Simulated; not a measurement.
# GeSi2H6O8Cl2: results and run times by method

GeSi2H6O8Cl2 (SMILES O[Si](O)(O)[O][Ge]([Cl])([Cl])[O][Si](O)(O)O) has 19 atoms, and is taken here as neutral and with spin multiplicity 3, which need not be its ground state. A run at the r²SCAN0/cc-pVTZ-DK level (503 basis functions) needed 74 s, on one NVIDIA H100 GPU and 11 threads of an AMD EPYC 7R13 (Zen 3).

Neighbour distances: Ge–Cl 2.11 to 2.12 Å, Ge–O 1.73 to 1.75 Å, Si–O 1.62 to 1.66 Å, O–H 0.96 to 0.97 Å. Single point, computed with an electronic-structure code. Settings: cc-pVTZ-DK (503 functions); unrestricted. r²SCAN0 took 74 s on one NVIDIA H100 GPU and 11 threads of an AMD EPYC 7R13 (Zen 3). Result: energy −4208.19400 hartree.

Another geometry was used too. Neighbour distances: Ge–Cl 2.12 Å, Ge–O 1.71 to 1.72 Å, Si–O 1.57 to 1.71 Å, O–H 0.92 to 1.00 Å. The geometry need not be a minimum. Single point with forces, run with an electronic-structure code. Settings: def2-SVP (246 functions); restricted open-shell. BHLYP took 80 s on 11 threads of an AMD EPYC 7R13 (Zen 3). Result: energy −4180.56114 hartree, dipole 4.89 D.

The r²SCAN0/cc-pVTZ-DK run was launched with `dft run in.yaml --threads 11 --pin off --events-out ev --progress --plain --max-ram 174080MiB --backend cuda --devices 0, --max-vram 75GiB`.

Each time is the wall time of a single run on a host shared with other jobs, which makes it rough. The times of the program are those of a development build of December 2026. Unless noted, its times include a search for a lower state from other starts. The results hold for the settings shown, and need not be converged.
